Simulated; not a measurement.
# How long does PBE0 take for CH3BF2OS?

CH3BF2OS (SMILES OB(F)C(F)S) has 9 atoms, and is taken here as neutral and with spin multiplicity 1. A geometry optimisation at the PBE0/STO-3G level (37 basis functions) finished in 91 s, on 1 thread of an Intel Xeon at 2.7 GHz. Every run below took under five minutes.

Neighbour distances at the start include: C–S 1.82 Å, C–F 1.42 Å, B–F 1.43 Å, B–O 1.48 Å. Geometry optimisations, computed with an electronic-structure code. Settings: STO-3G (37 functions).
- PBE (no search from other starts): 16 s on 1 thread of an AMD EPYC 9R45 (Zen 5); energy −728.28543 hartree, dipole 2.00 D
- PBE0: 91 s on 1 thread of an Intel Xeon at 2.7 GHz; energy −728.39644 hartree, dipole 2.13 D

No ratio is drawn from the two times, since the runs differ in hardware and settings.

The PBE0 run was launched with `dft run input.yaml --threads 1 --pin off --max-ram 2048MiB --backend cpu --events-out ev --progress --plain --runs-dir out`.

Each time is the wall time of a single run on a shared host, where other jobs can slow it. The program was a development build of December 2026, and later builds may differ in speed. Unless noted, its times include a search for a lower state from other starts. The results hold for the settings shown, and need not be converged.
